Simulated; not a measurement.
# What HF and r²SCAN cost for CH2BFGa

CH2BFGa has 6 atoms, and is taken here with a charge of +1 and with spin multiplicity 1. A run at the r²SCAN-D4/def2-SVP level (84 basis functions) finished in 4.2 s, on 1 thread of an Intel Xeon at 2.5 GHz (Skylake/Cascade Lake). Every run below took under ten seconds.

Neighbour distances: B–F 1.35 Å, B–C 1.37 Å, C–H 1.08 Å. No bond of normal length joins CH2BF and Ga, which come within 2.33 Å. Single points, computed with an electronic-structure code. Hardware for each run: 1 thread of an Intel Xeon at 2.5 GHz (Skylake/Cascade Lake).

| Method | Basis | Energy (hartree) | HOMO–LUMO gap (eV) | Wall time | Notes |
| --- | --- | --- | --- | --- | --- |
| r²SCAN-D4 | def2-SVP (84 functions) | −2088.10512 | 1.35 | 4.2 s | no search from other starts |
| HF | STO-3G (35 functions) | −2061.58068 | – | 6.3 s |  |

No ratio is drawn from the two times, since the runs differ in settings.

The r²SCAN-D4/def2-SVP run was launched with `dft run input.yaml --threads 1 --pin off --max-ram 2610MiB --events-out events.jsonl --progress --plain --runs-dir runs`.

Each time is the wall time of a single run on a host shared with other jobs, which makes it rough. The times of the program are those of a development build of December 2026. Unless noted, its times include a search for a lower state from other starts. Results belong to these settings; their convergence is not shown here.
